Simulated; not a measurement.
The cost of calculations on Mo32CS63

The system is a supercell of composition Mo32CS63. A run at the HSE06 level (96 atoms, 1×1×1 shifted k mesh) took 45 s, on one NVIDIA H100 GPU and 4 threads of an AMD EPYC 7R13 (Zen 3), building on an earlier run. Every run below took under a minute.

Cell: 96 atoms, edges of 12.489, 12.489 and 12.083 Å, angles of 90°, 90° and 120°, 17.00 Å³ per atom. Single points with forces, computed with an electronic-structure code. Settings: no spin polarisation. Each one ran with one NVIDIA H100 GPU and 4 threads of an AMD EPYC 7R13 (Zen 3).

Method  Basis                         k mesh         Gap (eV)  Largest force (eV/Å)  Wall time  Notes
PBE     PAW (an earlier set), 420 eV  2×2×2 shifted  0.61      0.112                 13 s       started from an earlier run; also populations and analysis of states
r²SCAN  PAW (an earlier set), 500 eV  1×1×1 shifted  0.80      0.209                 5.1 s
HSE06   PAW (an earlier set), 420 eV  1×1×1 shifted  1.23      0.620                 45 s       started from an earlier run; also populations and analysis of states

No ratio to PBE is drawn for r²SCAN or HSE06, since the runs differ in settings.

Each time is the wall time of a single run on a host shared with other jobs, which makes it rough. Other jobs may have used the GPU too. The program was a development build of December 2026, and later builds may differ in speed. Gaps lie between the cell's highest filled and lowest empty level on the k mesh. The results hold for the settings shown, and need not be converged.
